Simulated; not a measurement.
# C2H7BGeO at 8 levels of theory: results, times and hardware

C2H7BGeO (SMILES BC(=C)[O][GeH3]) has 12 atoms, and is taken here as neutral and with spin multiplicity 1. A run at the CCSD(T)/def2-TZVPP level (270 basis functions) needed 3.6 min, on 4 threads of an Intel Xeon Platinum 8488C (Sapphire Rapids). Every run below took under five minutes.

Neighbour distances include: Ge–O 1.79 Å, C–O 1.36 Å, C–C 1.35 Å, B–C 1.54 Å. Single points, computed with an electronic-structure code. Hardware for each run: 4 threads of an Intel Xeon Platinum 8488C (Sapphire Rapids).

| Method | Basis | Energy (hartree) | Correlation energy (hartree) | HOMO–LUMO gap (eV) | Dipole (D) | Wall time | Notes |
| --- | --- | --- | --- | --- | --- | --- | --- |
| PBE-D4 | def2-TZVPP (270 functions) | −2256.98234 | – | 2.91 | 0.63 | 2.9 s | also forces |
| r²SCAN-D4 | def2-TZVPP (270 functions) | −2257.41617 | – | 3.32 | 0.61 | 4.5 s | also forces |
| PBE0-D4 | def2-TZVPP (270 functions) | −2257.05384 | – | 4.95 | – | 3.0 s |  |
| ωB97M-V | def2-TZVPP (270 functions) | −2257.32806 | – | 9.10 | 0.64 | 10 s | also forces |
| ωB97X-V | def2-TZVPP (270 functions) | −2257.28482 | – | 9.32 | – | 8.0 s |  |
| B2PLYP | def2-TZVPP (270 functions) | −2257.01053 | – | – | – | 7.0 s | 13 frozen orbitals |
| MP2 | def2-QZVPP (527 functions) | −2256.04023 | −1.22652 | – | – | 36 s | 13 frozen orbitals |
| CCSD(T) | def2-TZVPP (270 functions) | −2255.75859 | −0.99569 | – | – | 3.6 min | 13 frozen orbitals |

With matching settings and hardware, r²SCAN-D4/def2-TZVPP took about 1.5 times as long as PBE-D4/def2-TZVPP, and ωB97M-V/def2-TZVPP about 3.4 times. No ratio to PBE-D4/def2-TZVPP is drawn for the other higher levels, since the runs differ in settings.

The CCSD(T)/def2-TZVPP run was launched with `dft run in.yaml --threads 4 --pin off --events-out ev --progress --plain --max-ram 10444MiB`.

Times are wall-clock times, each measured once on a host shared with other jobs, which makes it rough. The times of the program are those of a development build of December 2026. Unless noted, its times include a search for a lower state from other starts. The results hold for the settings shown, and need not be converged.
